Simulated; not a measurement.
# Timings for BGeH5O: PBE, CCSD(T) and more

BGeH5O has 8 atoms, and is taken here as neutral and with spin multiplicity 1. A run at the CCSD(T)/def2-TZVPP level (180 basis functions) needed 78 s, on 2 threads of an Arm Neoverse V1. Every run below took under five minutes.

Neighbour distances: Ge–O 1.66 Å, B–O 1.58 Å, Ge–H 1.52 to 1.53 Å, B–H 1.21 to 1.23 Å. Single points, run with an electronic-structure code. Settings: def2-TZVPP (180 functions). Each run used 2 threads of an Arm Neoverse V1.
- PBE-D4: 2.4 s; energy −2179.62557 hartree
- r²SCAN-D4: 4.8 s; energy −2179.99942 hartree
- B3LYP-D4: 3.5 s; energy −2180.13112 hartree
- PBE0-D4: 3.3 s; energy −2179.68084 hartree, HOMO–LUMO gap 3.59 eV
- ωB97M-V: 10 s; energy −2179.89502 hartree
- CCSD(T) (11 frozen orbitals): 78 s; energy −2178.46709 hartree, correlation energy −0.67350 hartree

With matching settings and hardware, r²SCAN-D4 took about 2.0 times as long as PBE-D4, ωB97M-V about 4.2 times and CCSD(T) about 32 times.

The CCSD(T) run was launched with `dft run in.yaml --threads 2 --pin off --events-out ev --progress --plain --max-ram 4352MiB`.

Each time is the wall time of a single run on a host shared with other jobs, which makes it rough. The program was a development build of December 2026, and later builds may differ in speed. Unless noted, its times include a search for a lower state from other starts. The results hold for the settings shown, and need not be converged.
